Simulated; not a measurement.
# PtI2 at 4 levels of theory: results, times and hardware

PtI2 has 3 atoms, and is taken here with a charge of +1 and with spin multiplicity 2. A run at the B3LYP-D3(BJ)/def2-TZVPD level (161 basis functions) took 2.0 min, on 4 threads of an Arm Neoverse V2. Every run below took under five minutes.

Neighbour distances: Pt–I 2.46 Å. Single points, computed with an electronic-structure code. Settings: unrestricted; no search from other starts; core potential. Each one ran with 4 threads of an Arm Neoverse V2.
- PBE-D4 (def2-TZVP, 140 functions; started from an earlier run): 15 s; energy −714.53269 hartree
- r²SCAN-D4 (def2-TZVP, 140 functions; started from an earlier run): 36 s; energy −714.77857 hartree
- B3LYP-D3(BJ) (def2-TZVPD, 161 functions; also forces): 2.0 min; energy −714.72310 hartree
- PBE0-D4 (def2-TZVP, 140 functions; started from an earlier run): 22 s; energy −714.50122 hartree

No ratio to PBE-D4/def2-TZVP is drawn for r²SCAN-D4/def2-TZVP, B3LYP-D3(BJ)/def2-TZVPD or PBE0-D4/def2-TZVP, because of different settings or a start from an earlier run. ⟨S²⟩ of the unrestricted determinant reaches 1.25, against 0.75 for a pure spin state.

The B3LYP-D3(BJ)/def2-TZVPD run was launched with `dft run in.yaml --threads 4 --pin off --events-out ev --progress --plain --max-ram 3916MiB`.

Times are wall-clock times, each measured once on a shared host, where other jobs can slow it. The program was a development build of December 2026, and later builds may differ in speed. Results belong to these settings; their convergence is not shown here.
